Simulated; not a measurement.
# CH4SiSn: results and run times by method

CH4SiSn has 7 atoms, and is taken here with a charge of +1 and with spin multiplicity 2. A run at the CCSD(T)/def2-SVP level (78 basis functions) took 15 s, on 1 thread of an Arm Neoverse V2. Every run below took under a minute.

Neighbour distances include: Sn–Si 3.04 Å, Sn–C 2.36 Å, Si–C 1.80 Å, Si–H 1.48 Å. Single points, computed with an electronic-structure code. Settings: unrestricted; core potential. Each run used 1 thread of an Arm Neoverse V2.

| Method | Basis | Energy (hartree) | Correlation energy (hartree) | Wall time | Notes |
| --- | --- | --- | --- | --- | --- |
| PBE0 | def2-TZVPD (172 functions) | −543.86141 | – | 13 s | also forces |
| MP2 | def2-TZVPP (179 functions) | −542.80006 | −0.56512 | 23 s | 10 frozen orbitals |
| CCSD(T) | def2-SVP (78 functions) | −542.43718 | −0.35651 | 15 s | 10 frozen orbitals |

No ratio to PBE0/def2-TZVPD is drawn for MP2/def2-TZVPP or CCSD(T)/def2-SVP, since the runs differ in settings.

Another geometry was used too. Neighbour distances include: Sn–Si 2.89 Å, Sn–C 2.29 Å, Si–C 1.90 Å, Si–H 1.47 Å. Single point, computed with an electronic-structure code. Settings: def2-SVP (78 functions); unrestricted; no search from other starts; core potential. r²SCAN-D4 took 4.5 s on 1 thread of an Arm Neoverse V2. Result: energy −543.89817 hartree.

The CCSD(T)/def2-SVP run was launched with `dft run input.yaml --threads 1 --pin off --max-ram 2610MiB --events-out events.jsonl --progress --plain --runs-dir runs`.

Times are wall-clock times, each measured once on a shared host, where other jobs can slow it. The times of the program are those of a development build of December 2026. Unless noted, its times include a search for a lower state from other starts. The results hold for the settings shown, and need not be converged.
